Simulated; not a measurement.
# BSi24O48: results and run times by method

The system is a supercell of composition BSi24O48. A run at the HSE06 level (73 atoms, 1×1×1 k mesh) needed 23 s, on one NVIDIA H100 GPU and 4 threads of an AMD EPYC 7R13 (Zen 3), building on an earlier run. Every run below took under a minute.

Cell: 73 atoms, edges of 10.042, 10.042 and 11.019 Å, angles of 90°, 90° and 120°, 13.18 Å³ per atom. Single points with forces, run with an electronic-structure code. Settings: a 1×1×1 k mesh; spin-polarised; total moment held. Each run used one NVIDIA H100 GPU and 4 threads of an AMD EPYC 7R13 (Zen 3).

| Method | Basis | Gap (eV) | Largest force (eV/Å) | Net moment (μB) | Wall time | Notes |
| --- | --- | --- | --- | --- | --- | --- |
| PBE | PAW (an earlier set), 420 eV | 1.66 | 0.029 | 1.00 | 1.9 s | started from an earlier run |
| r²SCAN | PAW (an earlier set), 500 eV | 2.51 | 0.467 | 1.00 | 2.7 s |  |
| HSE06 | PAW (an earlier set), 420 eV | 3.15 | 0.614 | 1.00 | 23 s | started from an earlier run; also populations, field gradients and analysis of states |

No ratio to PBE is drawn for r²SCAN or HSE06, since the runs differ in settings. The gap is 1.49 eV wider with HSE06 than with PBE.

Each time is the wall time of a single run on a host shared with other jobs, which makes it rough. Other jobs may have used the GPU too. The times of the program are those of a development build of December 2026. With spin, its times can include a search for a lower state. Gaps lie between the cell's highest filled and lowest empty level on the k mesh. The 1×1×1 mesh is coarse, and a denser one would cost more. Results belong to these settings; their convergence is not shown here.
